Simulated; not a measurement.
# C4H11Cl3InN: results and run times by method

C4H11Cl3InN has 20 atoms, and is taken here with a charge of −1 and with spin multiplicity 2. A run at the PBE0-D4/def2-TZVP level (382 basis functions) needed 24 s, on 4 threads of an Intel Xeon Platinum 8488C (Sapphire Rapids). Every run below took under a minute.

Neighbour distances include: In–Cl 2.38 Å, In–N 2.33 Å, C–N 1.48 to 1.50 Å, C–C 1.52 Å. Single points, computed with an electronic-structure code. Settings: def2-TZVP (382 functions); unrestricted; no search from other starts; core potential. Each one ran with 4 threads of an Intel Xeon Platinum 8488C (Sapphire Rapids).

| Method | Energy (hartree) | Wall time | Notes |
| --- | --- | --- | --- |
| PBE-D4 | −1784.01830 | 11 s | started from an earlier run |
| PBE0-D4 | −1784.15747 | 24 s |  |

No ratio is drawn from the two times, since the runs differ in settings. The highest filled level lies above zero in at least one run, where the extra charge is then held only by the finite basis.

The PBE0-D4 run was launched with `dft run in.yaml --threads 4 --pin off --events-out ev --progress --plain --max-ram 6963MiB`.

Times are wall-clock times, each measured once on a shared host, where other jobs can slow it. The times of the program are those of a development build of December 2026. The results hold for the settings shown, and need not be converged.
